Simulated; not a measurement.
# What PBE and CCSD(T) cost for CNSi

CNSi has 3 atoms, and is taken here as neutral and with spin multiplicity 4, which need not be its ground state. A run at the CCSD(T)/def2-QZVPP level (184 basis functions) took 3.5 min, on 4 threads of an Arm Neoverse V2. Every run below took under five minutes.

Neighbour distances: Si–N 1.62 Å, Si–C 1.82 Å. Single points, run with an electronic-structure code.

| Method | Basis | Energy (hartree) | Correlation energy (hartree) | Wall time | Hardware | Notes |
| --- | --- | --- | --- | --- | --- | --- |
| BLYP | def2-QZVPP (184 functions) | −382.09638 | – | 23 s | 1 thread, Arm Neoverse V2 | unrestricted |
| PBE | def2-QZVPP (184 functions) | −381.84724 | – | 22 s | 1 thread, Arm Neoverse V2 | unrestricted |
| B97M-V | def2-QZVPP (184 functions) | −382.01306 | – | 73 s | 1 thread, Arm Neoverse V2 | unrestricted |
| r²SCAN | def2-QZVPP (184 functions) | −382.02647 | – | 34 s | 1 thread, Arm Neoverse V2 | unrestricted |
| HF | def2-QZVPP (184 functions) | −381.06500 | – | 31 s | 1 thread, Arm Neoverse V2 | unrestricted |
| B3LYP | def2-QZVPP (184 functions) | −382.11244 | – | 13 s | 1 thread, Arm Neoverse V2 | unrestricted |
| PBE0 | def2-QZVPP (184 functions) | −381.85642 | – | 11 s | 1 thread, Arm Neoverse V2 | unrestricted |
| ωB97M-V | def2-QZVPP (184 functions) | −382.03776 | – | 47 s | 1 thread, Arm Neoverse V2 | unrestricted |
| B2PLYP | def2-QZVPP (184 functions) | −381.90183 | – | 67 s | 1 thread, Arm Neoverse V2 | 7 frozen orbitals; unrestricted |
| RPA@PBE | cc-pVDZ (46 functions) | −381.48714 | −0.56762 | 8.0 s | 1 thread, Arm Neoverse V1 | 7 frozen orbitals; unrestricted |
| CCSD(T) | def2-TZVPP (104 functions) | −381.44563 | −0.39275 | 12 s | 1 × NVIDIA H100 + 2 threads, AMD EPYC 7R13 (Zen 3) | 7 frozen orbitals; unrestricted |
| CCSD(T) | def2-QZVPP (184 functions) | −381.48052 | −0.41551 | 3.5 min | 4 threads, Arm Neoverse V2 | 7 frozen orbitals; unrestricted |
| CCSDT(Q) | cc-pVDZ (46 functions) | −381.34834 | −0.39987 | 78 s | 1 thread, Arm Neoverse V1 | 7 frozen orbitals; restricted open-shell |

No ratio to PBE/def2-QZVPP is drawn for the higher levels, because of different hardware or settings or searches for a lower state. ⟨S²⟩ of the unrestricted determinant reaches 4.81, against 3.75 for a pure spin state. The T1 diagnostic reaches 0.096, so coupled cluster is less dependable here than usual.

The CCSD(T)/def2-QZVPP run was launched with `dft run in.yaml --threads 4 --pin off --events-out ev --progress --plain --max-ram 9574MiB`.

Each time is the wall time of a single run on a shared host, where other jobs can slow it. Other jobs may have used the GPU too. The program was a development build of December 2026, and later builds may differ in speed. Unless noted, its times include a search for a lower state from other starts. Results belong to these settings; their convergence is not shown here.
